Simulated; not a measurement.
# The cost of calculations on Si2SbPH6

Si2SbPH6 (SMILES [SiH3][PH]1=[SiH][SbH]1) has 10 atoms, and is taken here as neutral and with spin multiplicity 1. A run at the r²SCAN-D4/def2-SVP level (110 basis functions) needed 1.5 s, on 2 threads of an Intel Xeon 6975P-C (Granite Rapids). Every run below took under ten seconds.

Neighbour distances include: Sb–P 2.52 Å, Si–Sb 2.59 Å, Si–P 2.23 to 2.54 Å, Sb–H 1.72 Å. Single points, run with an electronic-structure code. Hardware for each run: 2 threads of an Intel Xeon 6975P-C (Granite Rapids).
- r²SCAN-D4 (def2-SVP, 110 functions; no search from other starts; core potential): 1.5 s; energy −1163.88154 hartree, HOMO–LUMO gap 2.63 eV
- HF (STO-3G, 60 functions): 0.60 s; energy −7162.94475 hartree

No cost ratio is given, since the runs differ in settings.

The r²SCAN-D4/def2-SVP run was launched with `dft run input.yaml --threads 2 --pin off --max-ram 4350MiB --events-out events.jsonl --progress --plain --runs-dir runs`.

Times are wall-clock times, each measured once on a host shared with other jobs, which makes it rough. The times of the program are those of a development build of December 2026. Unless noted, its times include a search for a lower state from other starts. Results belong to these settings; their convergence is not shown here.
